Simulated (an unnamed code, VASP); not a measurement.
# How long does HSE06 take for SrMg2Bi2?

The system is a crystal of composition SrMg2Bi2. A run at the HSE06 level (5 atoms, 6×6×2 k mesh) took 2.9 min in the unnamed code, on 4 threads of an Arm Neoverse N1.

Cell: 5 atoms, space group P-3m1, edges of 4.817, 4.817 and 7.988 Å, angles of 90°, 90° and 120°, 32.10 Å³ per atom. Single points with forces and stress, run with the unnamed code. Settings: a 6×6×2 k mesh; no spin polarisation.

| Method | Basis | Gap (eV) | Pressure (GPa) | Largest force (eV/Å) | Wall time | Hardware | Notes |
| --- | --- | --- | --- | --- | --- | --- | --- |
| PBE | PAW, 420 eV | 0.50 | 0.8 | 0.106 | 2.9 s | 4 threads, Arm Neoverse N1 | also fields on a grid |
| r²SCAN | PAW, 500 eV | 1.10 | 0.0 | 0.003 | 3.7 s | 4 threads, Arm Neoverse V1 |  |
| HSE06 | PAW, 420 eV | 1.06 | −0.1 | 0.009 | 2.9 min | 4 threads, Arm Neoverse N1 | also bands on a path |
| PBE0 | PAW, 420 eV | 1.59 | −0.1 | 0.007 | 3.0 min | 4 threads, Arm Neoverse N1 | also bands on a path |

No ratio to PBE is drawn for r²SCAN, HSE06 or PBE0, since the runs differ in hardware or settings. The gap is 0.56 eV wider with HSE06 than with PBE.

Starting cell: 5 atoms, space group P-3m1, edges of 4.796, 4.796 and 7.878 Å, angles of 90°, 90° and 120°, 31.38 Å³ per atom. Relaxation of cell and atoms, run with VASP 6.6.1. Settings: plane waves to 660 eV with PAW (Bi_d, Mg, Sr_sv); a 6×6×4 k mesh; no spin polarisation. r²SCAN+rVV10 result: relaxed volume 31.63 Å³/atom, gap 1.11 eV.

r²SCAN+rVV10 includes a first relaxation with PBE.

The HSE06 run was launched with `dft run input.yaml --threads 4 --pin off --max-ram 5529MiB --backend cpu --events-out ev --progress --plain --runs-dir out`.

Times are wall-clock times, each measured once on a host shared with other jobs, which makes it rough. The unnamed code was a development build of December 2026, and later builds may differ in speed. Gaps are read on the k mesh, which can miss the band edges. The results hold for the settings shown, and need not be converged.
